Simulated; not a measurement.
# CH4F3NZr at 2 levels of theory: results, times and hardware

CH4F3NZr has 10 atoms, and is taken here as neutral and with spin multiplicity 1. A run at the r²SCAN-D4/def2-SVP level (121 basis functions) needed 3.6 s, on 2 threads of an Arm Neoverse V1. Every run below took under ten seconds.

Neighbour distances include: Zr–F 1.89 to 1.90 Å, Zr–N 2.38 Å, Zr–C 3.11 Å, C–N 1.26 Å. Single points, computed with an electronic-structure code. Each one ran with 2 threads of an Arm Neoverse V1.

| Method | Basis | Energy (hartree) | HOMO–LUMO gap (eV) | Wall time | Notes |
| --- | --- | --- | --- | --- | --- |
| r²SCAN-D4 | def2-SVP (121 functions) | −441.60560 | 3.63 | 3.6 s | no search from other starts; core potential |
| HF | STO-3G (56 functions) | −3891.05933 | – | 0.63 s |  |

No ratio is drawn from the two times, since the runs differ in settings.

The r²SCAN-D4/def2-SVP run was launched with `dft run input.yaml --threads 2 --pin off --max-ram 5220MiB --events-out events.jsonl --progress --plain --runs-dir runs`.

Each time is the wall time of a single run on a host shared with other jobs, which makes it rough. The program was a development build of December 2026, and later builds may differ in speed. Unless noted, its times include a search for a lower state from other starts. The results hold for the settings shown, and need not be converged.
